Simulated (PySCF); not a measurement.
# How long does PBE0 take for C12H11O2P?

C12H11O2P (SMILES O=P(O)(c1ccccc1)c1ccccc1) has 26 atoms, and is taken here as neutral and with spin multiplicity 1. An NMR calculation at the PBE0/pcSseg-2 level (701 basis functions) finished in 63 s in PySCF, on 2 threads of an Arm Neoverse V2. Every run below took under five minutes.

Neighbour distances include: P–O 1.49 to 1.63 Å, C–P 1.80 to 1.81 Å, C–C 1.39 to 1.40 Å, O–H 0.97 Å. NMR calculations, computed with PySCF 2.14.0 (with in-house routines). Settings: pcSseg-2 (701 functions); density fitting. Hardware for each run: 2 threads of an Arm Neoverse V2.
- KT3: 35 s; mean C shielding 52.4 ppm, mean H shielding 24.20 ppm, HOMO–LUMO gap 4.28 eV
- PBE0: 63 s; mean C shielding 43.2 ppm, mean H shielding 23.77 ppm, HOMO–LUMO gap 6.12 eV

No ratio is drawn from the two times, since the runs differ in settings.

Times are wall-clock times, each measured once on a host shared with other jobs, which makes it rough. The results hold for the settings shown, and need not be converged.
